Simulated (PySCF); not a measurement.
# How long does B3LYP take for NdCl2?

NdCl2 has 3 atoms, and is taken here with a charge of +1 and with spin multiplicity 1. A run at the B3LYP level (69 basis functions) took 2.9 s in PySCF, on 2 threads of an Intel Xeon Platinum 8488C (Sapphire Rapids), building on an earlier run. Every run below took under ten seconds.

Neighbour distances: Nd–Cl 2.43 Å. Single points with forces, computed with PySCF 2.14.0. Settings: Nd lcecp-1-SVP with ECP49, Cl def2-SVP (69 functions); density fitting; 3 f electrons in the core, outside the multiplicity; started from an earlier run. Each one ran with 2 threads of an Intel Xeon Platinum 8488C (Sapphire Rapids).
- revPBE: 3.6 s; energy −953.81771 hartree, HOMO–LUMO gap 3.84 eV
- B3LYP: 2.9 s; energy −953.98196 hartree, HOMO–LUMO gap 5.18 eV

No ratio is drawn from the two times, because of a start from an earlier run.

The B3LYP run was launched with `OMP_NUM_THREADS=2 python run.py`.

Each time is the wall time of a single run on a host shared with other jobs, which makes it rough. The results hold for the settings shown, and need not be converged.
